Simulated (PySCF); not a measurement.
# What ωB97X-D and PBE0 cost for C6H13OP

C6H13OP (SMILES CC1CCCC[PH]1=O) has 21 atoms, and is taken here as neutral and with spin multiplicity 1. An NMR calculation at the PBE0/pcSseg-1 level (208 basis functions) finished in 37 s in PySCF, on 1 thread of an Arm Neoverse V1.

Neighbour distances include: P–O 1.50 Å, C–P 1.82 to 1.83 Å, C–C 1.52 to 1.53 Å, P–H 1.44 Å. NMR calculations, run with PySCF 2.14.0 (with in-house routines). Settings: pcSseg-1 (208 functions); density fitting. Each run used 1 thread of an Arm Neoverse V1.
- PBE0 (also field gradients): 37 s; mean C shielding 155.6 ppm, mean H shielding 29.52 ppm, HOMO–LUMO gap 8.27 eV
- ωB97X-D: 48 s; mean C shielding 156.3 ppm, mean H shielding 29.68 ppm, HOMO–LUMO gap 11.96 eV

No ratio is drawn from the two times, since the runs differ in settings.

Times are wall-clock times, each measured once on a host shared with other jobs, which makes it rough. The results hold for the settings shown, and need not be converged.
